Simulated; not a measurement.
# Cu2I at 6 levels of theory: results, times and hardware

Cu2I has 3 atoms, and is taken here as neutral and with spin multiplicity 2. A run at the CCSD(T)/def2-TZVP level (140 basis functions) finished in 42 s, on 4 threads of an Arm Neoverse V2, building on an earlier run. Every run below took under a minute.

Neighbour distances: Cu–I 2.46 Å. Single points, run with an electronic-structure code. Settings: def2-TZVP (140 functions); unrestricted; no search from other starts; core potential; started from an earlier run. Hardware for each run: 4 threads of an Arm Neoverse V2.

| Method | Energy (hartree) | Correlation energy (hartree) | Dipole (D) | Wall time | Notes |
| --- | --- | --- | --- | --- | --- |
| PBE-D4 | −3578.29787 | – | 1.10 | 2.9 s | also forces |
| r²SCAN-D4 | −3578.87163 | – | – | 6.5 s |  |
| BHLYP-D4 | −3578.61914 | – | – | 4.1 s |  |
| HSE06-D4 | −3578.30633 | – | – | 4.1 s |  |
| PBE0-D4 | −3578.31208 | – | – | 4.0 s |  |
| CCSD(T) | −3575.79710 | −1.23468 | – | 42 s | 22 frozen orbitals |

No ratio to PBE-D4 is drawn for the higher levels, since the runs differ in settings. The T1 diagnostic reaches 0.048, so coupled cluster is less dependable here than usual.

The CCSD(T) run was launched with `dft run in.yaml --threads 4 --pin off --events-out ev --progress --plain --max-ram 3916MiB`.

Each time is the wall time of a single run on a host shared with other jobs, which makes it rough. The program was a development build of December 2026, and later builds may differ in speed. Results belong to these settings; their convergence is not shown here.
